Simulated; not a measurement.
# FeF3 at 11 levels of theory: results, times and hardware

FeF3 has 4 atoms, and is taken here as neutral and with spin multiplicity 2. A run at the RPA@PBE/def2-TZVP level (138 basis functions) needed 12 s, on 2 threads of an Arm Neoverse V2, building on an earlier run.

Neighbour distances: Fe–F 1.71 Å. Single points, run with an electronic-structure code. Settings: def2-TZVP (138 functions); unrestricted; no search from other starts; started from an earlier run. Each run used 2 threads of an Arm Neoverse V2.

| Method | Energy (hartree) | Correlation energy (hartree) | Wall time | Notes |
| --- | --- | --- | --- | --- |
| PBE-D4 | −1562.92662 | – | 12 s |  |
| revPBE-D4 | −1563.23986 | – | 12 s |  |
| B97M-V | −1563.03139 | – | 35 s |  |
| r²SCAN-D4 | −1563.29791 | – | 19 s |  |
| HF | −1560.85646 | – | 7.0 s |  |
| B3LYP-D4 | −1563.45095 | – | 14 s |  |
| HSE06-D4 | −1562.87924 | – | 13 s |  |
| ωB97M-V | −1563.24866 | – | 61 s |  |
| B2PLYP | −1563.03612 | – | 17 s | 8 frozen orbitals |
| MP2 | −1562.04291 | −1.18646 | 4.0 s | 8 frozen orbitals |
| RPA@PBE | −1562.57620 | −1.93162 | 12 s | 8 frozen orbitals |

No ratio to PBE-D4 is drawn for the higher levels, because of a start from an earlier run. ⟨S²⟩ of the unrestricted determinant reaches 2.53, against 0.75 for a pure spin state.

Neighbour distances at the start: Fe–F 1.71 Å. Geometry optimisations, run with an electronic-structure code. Settings: unrestricted.

| Method | Basis | Energy (hartree) | Dipole (D) | Wall time | Hardware |
| --- | --- | --- | --- | --- | --- |
| PBE-D4 | def2-SVP (73 functions) | −1562.36410 | 0.56 | 3.4 min | 2 threads, Intel Xeon at 2.5 GHz (Skylake/Cascade Lake) |
| r²SCAN-D4 | def2-TZVPP (157 functions) | −1563.30674 | 0.95 | 7.7 min | 4 threads, Arm Neoverse V2 |
| B3LYP-D4 | def2-TZVPP (157 functions) | −1563.45877 | 0.64 | 7.5 min | 4 threads, Arm Neoverse V2 |

No ratio to PBE-D4/def2-SVP is drawn for r²SCAN-D4/def2-TZVPP or B3LYP-D4/def2-TZVPP, since the runs differ in hardware and settings. ⟨S²⟩ of the unrestricted determinant reaches 2.22, against 0.75 for a pure spin state.

The RPA@PBE/def2-TZVP run was launched with `dft run in.yaml --threads 2 --pin off --events-out ev --progress --plain --max-ram 4352MiB`.

Each time is the wall time of a single run on a shared host, where other jobs can slow it. The times of the program are those of a development build of December 2026. Unless noted, its times include a search for a lower state from other starts. The results hold for the settings shown, and need not be converged.
